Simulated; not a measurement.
How long does CCSD(T) take for CH3FTe?

CH3FTe has 6 atoms, and is taken here as neutral and with spin multiplicity 1. A run at the CCSD(T)/def2-TZVPP level (154 basis functions) took 48 s, on 2 threads of an Arm Neoverse V2. Every run below took under a minute.

Neighbour distances: Te–F 1.98 Å, C–Te 1.93 Å, Te–H 1.66 Å, C–H 1.08 Å. Single points, run with an electronic-structure code. Settings: def2-TZVPP (154 functions); core potential. Each one ran with 2 threads of an Arm Neoverse V2.

Method     Energy (hartree)  Correlation energy (hartree)  HOMO–LUMO gap (eV)  Wall time  Notes
PBE-D4     −407.62190        –                             –                   1.4 s
r²SCAN-D4  −407.80855        –                             –                   3.1 s
B3LYP-D4   −407.86706        –                             –                   1.9 s
PBE0-D4    −407.63319        –                             5.08                2.0 s
ωB97M-V    −407.68211        –                             –                   7.0 s
CCSD(T)    −406.94732        −0.93146                      –                   48 s       6 frozen orbitals

On like hardware and at like settings, r²SCAN-D4 took about 2.3 times as long as PBE-D4, ωB97M-V about 5.2 times and CCSD(T) about 36 times.

The CCSD(T) run was launched with:
    dft run in.yaml --threads 2 --pin off --events-out ev --progress --plain --max-ram 4352MiB

Times are wall-clock times, each measured once on a host shared with other jobs, which makes it rough. The times of the program are those of a development build of December 2026. Unless noted, its times include a search for a lower state from other starts. The results hold for the settings shown, and need not be converged.
